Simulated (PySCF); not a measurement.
# How long does CAM-B3LYP take for CH2OSSe?

CH2OSSe (SMILES O=C=[Se].S) has 6 atoms, and is taken here as neutral and with spin multiplicity 1. A TDDFT calculation at the CAM-B3LYP/def2-SVPD level (127 basis functions) needed 20 s in PySCF, on 1 thread of an Arm Neoverse N1. Every run below took under a minute.

Neighbour distances: C–Se 1.71 Å, C–O 1.16 Å, S–H 1.35 Å. No bond of normal length joins COSe and H2S, which come within 2.97 Å. TDDFT calculation with polarisability, run with PySCF 2.14.0 (with in-house routines). Settings: def2-SVPD (127 functions); density fitting. CAM-B3LYP (6 singlets and 2 triplets) took 20 s on 1 thread of an Arm Neoverse N1. Result: lowest singlet excitation 4.79 eV, HOMO–LUMO gap 8.82 eV.

Another geometry was used too. Neighbour distances: C–Se 1.67 Å, C–O 1.16 Å, S–H 1.33 Å. No bond of normal length joins COSe and H2S, which come within 2.82 Å. TDDFT calculation with polarisability, computed with PySCF 2.14.0 (with in-house routines). Settings: cc-pVDZ (83 functions); density fitting; continuum solvent, benzene. mPW1PW91 (1 singlet and 4 triplets; Tamm–Dancoff) took 4.3 s on 1 thread of an Intel Xeon 6975P-C (Granite Rapids). Result: lowest singlet excitation 5.24 eV, HOMO–LUMO gap 6.66 eV.

Times are wall-clock times, each measured once on a host shared with other jobs, which makes it rough. The results hold for the settings shown, and need not be converged.
